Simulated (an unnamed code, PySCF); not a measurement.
C5H6ClNS: results and run times by method

C5H6ClNS (SMILES Cc1nsc(C)c1Cl) has 14 atoms, and is taken here as neutral and with spin multiplicity 1. A run at the CCSD(T)/def2-SVP level (150 basis functions) needed 10 s in the unnamed code, on 4 threads of an AMD EPYC 9R45 (Zen 5).

Neighbour distances include: C–Cl 1.73 Å, N–S 1.67 Å, C–S 1.72 Å, C–N 1.32 Å. Single points, run with the unnamed code. Each run used 4 threads of an AMD EPYC 9R45 (Zen 5).

Method   Basis                       Energy (hartree)  Correlation energy (hartree)  Wall time  Notes
MP2      def2-TZVPP (354 functions)  −1105.79707       −1.38541                      4.5 s      16 frozen orbitals
CCSD(T)  def2-SVP (150 functions)    −1105.04049       −1.20900                      10 s       16 frozen orbitals

No ratio is drawn from the two times, since the runs differ in settings.

Another geometry was used too. Neighbour distances include: N–S 1.63 Å, C–Cl 1.74 Å, C–S 1.78 Å, C–N 1.30 Å. The geometry need not be a minimum. NMR calculation, run with PySCF 2.14.0 (with in-house routines). Settings: pcSseg-1 (180 functions); density fitting; PBE0. Result: mean C shielding 83.5 ppm, mean H shielding 29.13 ppm, HOMO–LUMO gap 6.11 eV.

Another geometry was used too. Neighbour distances include: C–Cl 1.72 Å, N–S 1.63 Å, C–S 1.72 Å, C–N 1.31 Å. Single point, run with the unnamed code. Settings: def2-SVP (150 functions); no search from other starts. r²SCAN-D4 took 0.78 s on 4 threads of an AMD EPYC 9R45 (Zen 5). Result: energy −1106.63570 hartree.

The CCSD(T)/def2-SVP run was launched with:
    dft run input.yaml --threads 4 --pin off --max-ram 7830MiB --events-out events.jsonl --progress --plain --runs-dir runs

Times are wall-clock times, each measured once on a host shared with other jobs, which makes it rough. The unnamed code was a development build of December 2026, and later builds may differ in speed. Unless noted, its times include a search for a lower state from other starts. The results hold for the settings shown, and need not be converged.
